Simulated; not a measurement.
The cost of calculations on In15P15S

The system is a supercell of composition In15P15S. A run at the HSE06 level (31 atoms, 1×1×1 shifted k mesh) finished in 75 s, on 8 threads of an Intel Xeon Platinum 8488C (Sapphire Rapids), building on an earlier run. Every run below took under five minutes.

Cell: 31 atoms, edges of 10.233 Å, angles of 109.5°, 26.61 Å³ per atom. Single points with forces, run with an electronic-structure code. Settings: a 1×1×1 shifted k mesh; no spin polarisation. Each one ran with 8 threads of an Intel Xeon Platinum 8488C (Sapphire Rapids).

Method  Basis                         Gap (eV)  Largest force (eV/Å)  Wall time  Notes
LDA     PAW (an earlier set), 420 eV  none      0.249                 4.0 s
PBE     PAW (an earlier set), 550 eV  none      0.019                 4.9 s
r²SCAN  PAW (an earlier set), 500 eV  none      0.177                 7.3 s
HSE06   PAW (an earlier set), 420 eV  –         0.222                 75 s       started from an earlier run; also populations and analysis of states

No ratio to PBE is drawn for r²SCAN or HSE06, since the runs differ in settings. At one k point in this cell, the results of HSE06 may be off.

The HSE06 run was launched with:
    dft run input.yaml --threads 8 --pin off --max-ram 19783MiB --backend cpu --events-out ev --progress --plain --runs-dir out

Times are wall-clock times, each measured once on a shared host, where other jobs can slow it. The program was a development build of December 2026, and later builds may differ in speed. The 1×1×1 mesh is coarse, and a denser one would cost more. The results hold for the settings shown, and need not be converged.
